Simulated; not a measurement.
# C3H6KNa: results and run times by method

C3H6KNa has 11 atoms, and is taken here as neutral and with spin multiplicity 1. A run at the r²SCAN-D4/def2-SVP level (111 basis functions) finished in 3.3 s, on 2 threads of an Arm Neoverse V1.

Neighbour distances include: K–Na 3.24 Å, K–C 2.99 Å, Na–C 2.37 to 2.60 Å, C–C 1.36 to 1.40 Å. Single points, run with an electronic-structure code. Each one ran with 2 threads of an Arm Neoverse V1.

| Method | Basis | Energy (hartree) | Wall time | Notes |
| --- | --- | --- | --- | --- |
| r²SCAN-D4 | def2-SVP (111 functions) | −879.72954 | 3.3 s | no search from other starts |
| HF | STO-3G (43 functions) | −868.54001 | 0.22 s |  |

No ratio is drawn from the two times, since the runs differ in settings.

The r²SCAN-D4/def2-SVP run was launched with `dft run input.yaml --threads 2 --pin off --max-ram 4350MiB --events-out events.jsonl --progress --plain --runs-dir runs`.

Each time is the wall time of a single run on a shared host, where other jobs can slow it. The program was a development build of December 2026, and later builds may differ in speed. Unless noted, its times include a search for a lower state from other starts. Results belong to these settings; their convergence is not shown here.
